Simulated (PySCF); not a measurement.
# What BP86 and PBE0 cost for C4H5BCl2NS

C4H5BCl2NS (SMILES C[n+]1csc(B(Cl)Cl)c1) has 14 atoms, and is taken here with a charge of +1 and with spin multiplicity 1. An NMR calculation at the PBE0/pcSseg-1 level (199 basis functions) took 42 s in PySCF, on 1 thread of an Arm Neoverse V1. Every run below took under a minute.

Neighbour distances include: C–S 1.69 to 1.74 Å, B–Cl 1.70 to 1.71 Å, C–N 1.32 to 1.44 Å, C–C 1.37 Å. NMR calculations with field gradients, run with PySCF 2.14.0 (with in-house routines). Settings: pcSseg-1 (199 functions); density fitting. Each run used 1 thread of an Arm Neoverse V1.

| Method | Mean C shielding (ppm) | Mean H shielding (ppm) | HOMO–LUMO gap (eV) | Wall time | Notes |
| --- | --- | --- | --- | --- | --- |
| BP86 | 54.9 | 25.60 | 3.75 | 55 s | also a triplet excitation |
| PBE0 | 56.9 | 25.47 | 5.92 | 42 s | also fields on a grid |

No cost ratio is given, since the runs differ in settings.

Each time is the wall time of a single run on a host shared with other jobs, which makes it rough. Results belong to these settings; their convergence is not shown here.
